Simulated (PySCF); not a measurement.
# Timings for C3H11O4Pr: ωB97X and TPSSh

C3H11O4Pr has 19 atoms, and is taken here as neutral and with spin multiplicity 1. A run at the TPSSh level (186 basis functions) needed 36 s in PySCF, on 4 threads of an Arm Neoverse N1, building on an earlier run. Every run below took under a minute.

Neighbour distances: Pr–O 2.16 to 2.57 Å, C–O 1.38 Å, O–H 0.96 Å, C–H 1.11 Å. Single points with forces, computed with PySCF 2.14.0. Settings: Pr lcecp-1-SVP with ECP48, O def2-SVP, C def2-SVP, H def2-SVP (186 functions); density fitting; 2 f electrons in the core, outside the multiplicity; started from an earlier run. Each one ran with 4 threads of an Arm Neoverse N1.

| Method | Energy (hartree) | HOMO–LUMO gap (eV) | Dipole (D) | Wall time |
| --- | --- | --- | --- | --- |
| TPSSh | −454.57370 | 4.62 | 5.40 | 36 s |
| ωB97X | −454.45119 | 9.89 | 5.50 | 29 s |

No cost ratio is given, because of a start from an earlier run.

The TPSSh run was launched with `OMP_NUM_THREADS=4 python run.py`.

Each time is the wall time of a single run on a shared host, where other jobs can slow it. The results hold for the settings shown, and need not be converged.
